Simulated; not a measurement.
# How long does r²SCAN take for Zn15SnS16?

The system is a supercell of composition Zn15SnS16. A run at the r²SCAN level (32 atoms, 3×3×2 k mesh) finished in 4.6 min, on 1 thread of an Arm Neoverse V1.

Starting cell: 32 atoms, edges of 7.622, 7.622 and 12.468 Å, angles of 90°, 90° and 120°, 19.60 Å³ per atom. Relaxation of the atoms, computed with an electronic-structure code. Further output: populations and field gradients. Settings: plane waves to 420 eV with PAW; a 3×3×2 k mesh; no spin polarisation. PBE took 10 min on 1 thread of an Arm Neoverse V1. Result: gap 1.01 eV.

Cell: 32 atoms, edges of 7.622, 7.622 and 12.468 Å, angles of 90°, 90° and 120°, 19.60 Å³ per atom. Its atoms' positions may differ from those above. Single point with forces, stress, populations and field gradients, computed with an electronic-structure code. Settings: plane waves to 500 eV with PAW; a 3×3×2 k mesh; no spin polarisation. r²SCAN took 4.6 min on 1 thread of an Arm Neoverse V1. Result: gap 1.38 eV, pressure 2.5 GPa, largest force 0.118 eV/Å.

The r²SCAN run was launched with `dft run input.yaml --threads 1 --pin off --max-ram 3072MiB --backend cpu --events-out ev --progress --plain --runs-dir out`.

Times are wall-clock times, each measured once on a host shared with other jobs, which makes it rough. The program was a development build of December 2026, and later builds may differ in speed. Gaps lie between the cell's highest filled and lowest empty level on the k mesh. The results hold for the settings shown, and need not be converged.
